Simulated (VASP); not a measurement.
B27N26Se: results and run times by method

The system is a supercell of composition B27N26Se with a charge of +1 per cell. A run at the r²SCAN level (54 atoms, 3×3×3 k mesh) finished in 14 min in VASP, with 1 MPI rank on an Intel Xeon Platinum 8488C (Sapphire Rapids).

Cell: 54 atoms, edges of 7.669 Å, angles of 60°, 5.91 Å³ per atom. Single points with forces and stress, run with VASP 6.6.1. Settings: a 3×3×3 k mesh; no spin polarisation.

Method  Basis                   Largest force (eV/Å)  Wall time  Hardware                                                 Notes
PBE     PAW (B, N, Se), 520 eV  0.068                 8.5 min    1 MPI rank, AMD EPYC (Zen 5)
r²SCAN  PAW (B, N, Se), 580 eV  0.122                 14 min     1 MPI rank, Intel Xeon Platinum 8488C (Sapphire Rapids)  also field gradients

No ratio is drawn from the two times, since the runs differ in hardware and settings. The time of r²SCAN includes a first step with PBE, which took 4.8 min.

Each step of the r²SCAN run was launched with:
    mpirun -np 1 vasp_std > vasp.out

Each time is the wall time of a single run on a shared host, where other jobs can slow it. Results belong to these settings; their convergence is not shown here.
